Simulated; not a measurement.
# What PBE and CCSD(T) cost for NaHO

NaHO has 3 atoms, and is taken here with a charge of +1 and with spin multiplicity 2. A run at the CCSD(T)/def2-QZVPP level (145 basis functions) needed 3.4 s, on one NVIDIA H100 GPU and 2 threads of an AMD EPYC 7R13 (Zen 3).

Neighbour distances: Na–O 1.93 Å, O–H 0.95 Å. Single points, computed with an electronic-structure code. Settings: unrestricted.

| Method | Basis | Energy (hartree) | Correlation energy (hartree) | Wall time | Hardware | Notes |
| --- | --- | --- | --- | --- | --- | --- |
| PBE-D4 | def2-TZVPP (77 functions) | −237.66396 | – | 7.5 s | 2 threads, AMD EPYC 7R13 (Zen 3) |  |
| r²SCAN-D4 | def2-TZVPP (77 functions) | −237.80325 | – | 8.0 s | 2 threads, AMD EPYC 7R13 (Zen 3) |  |
| B3LYP-D4 | def2-TZVPP (77 functions) | −237.88049 | – | 7.5 s | 2 threads, AMD EPYC 7R13 (Zen 3) |  |
| PBE0-D4 | def2-TZVPP (77 functions) | −237.68620 | – | 9.5 s | 2 threads, AMD EPYC 7R13 (Zen 3) |  |
| ωB97M-V | def2-TZVPP (77 functions) | −237.82806 | – | 16 s | 2 threads, AMD EPYC 7R13 (Zen 3) |  |
| B2PLYP | def2-TZVPP (77 functions) | −237.75175 | – | 6.5 s | 2 threads, AMD EPYC 7R13 (Zen 3) | 2 frozen orbitals |
| CCSD(T) | def2-TZVPP (77 functions) | −237.49409 | −0.38344 | 3.4 s | 2 threads, AMD EPYC 7R13 (Zen 3) | 2 frozen orbitals |
| CCSD(T) | def2-QZVPP (145 functions) | −237.54812 | −0.42755 | 3.4 s | 1 × NVIDIA H100 + 2 threads, AMD EPYC 7R13 (Zen 3) | 2 frozen orbitals |

No ratio to PBE-D4/def2-TZVPP is drawn for the higher levels, because of different hardware or settings or searches for a lower state.

The CCSD(T)/def2-QZVPP run was launched with `dft run in.yaml --threads 2 --pin off --events-out ev --progress --plain --max-ram 32768MiB --backend cuda --devices 0, --max-vram 18GiB`.

Each time is the wall time of a single run on a shared host, where other jobs can slow it. Other jobs may have used the GPU too. The program was a development build of December 2026, and later builds may differ in speed. Unless noted, its times include a search for a lower state from other starts. The results hold for the settings shown, and need not be converged.
